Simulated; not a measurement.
Cr3B7O13Br at 2 levels of theory: results, times and hardware

The system is a periodic cell of composition Cr3B7O13Br. A run at the r²SCAN level (48 atoms, 3×3×3 k mesh) took 2.8 min, on 4 threads of an Intel Xeon Platinum 8259CL (Cascade Lake).

Cell: 48 atoms, space group F-43c, edges of 8.580 Å, angles of 60°, 9.30 Å³ per atom. Single points with forces, stress, populations and field gradients, run with an electronic-structure code. Settings: a 3×3×3 k mesh; spin-polarised. Hardware for each run: 4 threads of an Intel Xeon Platinum 8259CL (Cascade Lake).

Method  Basis        Gap (eV)  Pressure (GPa)  Largest force (eV/Å)  Wall time  Notes
PBE+U   PAW, 420 eV  3.58      5.3             0.278                 3.0 min    U = 4.5 eV on Cr; also fields on a grid
r²SCAN  PAW, 500 eV  2.02      −1.3            0.223                 2.8 min

No cost ratio is given, since the runs differ in settings.

The r²SCAN run was launched with:
    dft run input.yaml --threads 4 --pin off --max-ram 8192MiB --backend cpu --events-out ev --progress --plain --runs-dir out

Times are wall-clock times, each measured once on a host shared with other jobs, which makes it rough. The times of the program are those of a development build of December 2026. With spin, its times can include a search for a lower state. Gaps are read on the k mesh, which can miss the band edges. The results hold for the settings shown, and need not be converged.
